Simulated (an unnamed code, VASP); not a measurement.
# Na2ZrS3: PBEsol and r²SCAN

The system is a crystal of composition Na2ZrS3. A relaxation of cell and atoms at the r²SCAN+rVV10 level (6 atoms, 6×6×6 k mesh) needed 9.8 min in the unnamed code, on 2 threads of an Intel Xeon at 2.5 GHz (Skylake/Cascade Lake).

Starting cell: 6 atoms, space group Imm2, edges of 7.392 Å, angles of 147.5°, 62.3° and 128.4°, 28.03 Å³ per atom. Relaxation of cell and atoms, run with the unnamed code. Further output: fields on a grid. Settings: plane waves to 500 eV with PAW; a 6×6×6 k mesh; no spin polarisation. r²SCAN+rVV10 took 9.8 min on 2 threads of an Intel Xeon at 2.5 GHz (Skylake/Cascade Lake). Result: relaxed volume 27.90 Å³/atom, gap 2.82 eV.

The cell is the same as at the start above. Single point with forces and stress, computed with VASP 6.6.1. Settings: plane waves to 500 eV with PAW (Na_pv, S, Zr_sv); a 6×6×6 k mesh; no spin polarisation; PBEsol. Result: gap 2.49 eV, pressure 0.0 GPa, largest force 0.015 eV/Å.

The r²SCAN+rVV10 run was launched with `dft run input.yaml --threads 2 --pin off --max-ram 2211MiB --backend cpu --events-out ev --progress --plain --runs-dir out`.

Times are wall-clock times, each measured once on a host shared with other jobs, which makes it rough. The unnamed code was a development build of December 2026, and later builds may differ in speed. Gaps are read on the k mesh, which can miss the band edges. The results hold for the settings shown, and need not be converged.
